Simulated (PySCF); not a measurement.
# LuN3H6: results and run times by method

LuN3H6 has 10 atoms, and is taken here as neutral and with spin multiplicity 1. A run at the CAM-B3LYP level (105 basis functions) took 7.1 s in PySCF, on 2 threads of an Intel Xeon 6975P-C (Granite Rapids), building on an earlier run.

Neighbour distances: Lu–N 2.13 Å, N–H 1.02 Å. Single points with forces, run with PySCF 2.14.0. Settings: Lu lcecp-1-SVP with ECP60, N def2-SVP, H def2-SVP (105 functions); density fitting; 14 f electrons in the core, outside the multiplicity; started from an earlier run. Each one ran with 2 threads of an Intel Xeon 6975P-C (Granite Rapids).
- PBE: 6.7 s; energy −207.63079 hartree, HOMO–LUMO gap 3.05 eV, dipole 0.07 D
- M06-L: 10 s; energy −207.81860 hartree, HOMO–LUMO gap 4.29 eV, dipole 0.09 D
- TPSS: 10 s; energy −207.84956 hartree, HOMO–LUMO gap 3.36 eV, dipole 0.08 D
- CAM-B3LYP: 7.1 s; energy −207.72537 hartree, HOMO–LUMO gap 7.28 eV, dipole 0.08 D

No ratio to PBE is drawn for M06-L, TPSS or CAM-B3LYP, because of a start from an earlier run.

The CAM-B3LYP run was launched with `OMP_NUM_THREADS=2 python run.py`.

Times are wall-clock times, each measured once on a shared host, where other jobs can slow it. The results hold for the settings shown, and need not be converged.
